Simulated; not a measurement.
# The cost of calculations on C4H4BFS

C4H4BFS (SMILES FC1=C(S)BC=C1) has 11 atoms, and is taken here as neutral and with spin multiplicity 1. A run at the r²SCAN-D4/def2-SVP level (122 basis functions) needed 8.1 s, on 2 threads of an AMD EPYC (Zen 3). Every run below took under ten seconds.

Neighbour distances include: C–S 1.75 Å, C–F 1.34 Å, C–C 1.34 to 1.47 Å, B–C 1.56 to 1.58 Å. Single points, computed with an electronic-structure code. Each run used 2 threads of an AMD EPYC (Zen 3).

| Method | Basis | Energy (hartree) | HOMO–LUMO gap (eV) | Wall time | Notes |
| --- | --- | --- | --- | --- | --- |
| r²SCAN-D4 | def2-SVP (122 functions) | −677.13806 | 1.16 | 8.1 s | no search from other starts |
| HF | STO-3G (43 functions) | −667.46313 | – | 1.7 s |  |

No cost ratio is given, since the runs differ in settings.

The r²SCAN-D4/def2-SVP run was launched with `dft run input.yaml --threads 2 --pin off --max-ram 5220MiB --events-out events.jsonl --progress --plain --runs-dir runs`.

Each time is the wall time of a single run on a host shared with other jobs, which makes it rough. The program was a development build of December 2026, and later builds may differ in speed. Unless noted, its times include a search for a lower state from other starts. Results belong to these settings; their convergence is not shown here.
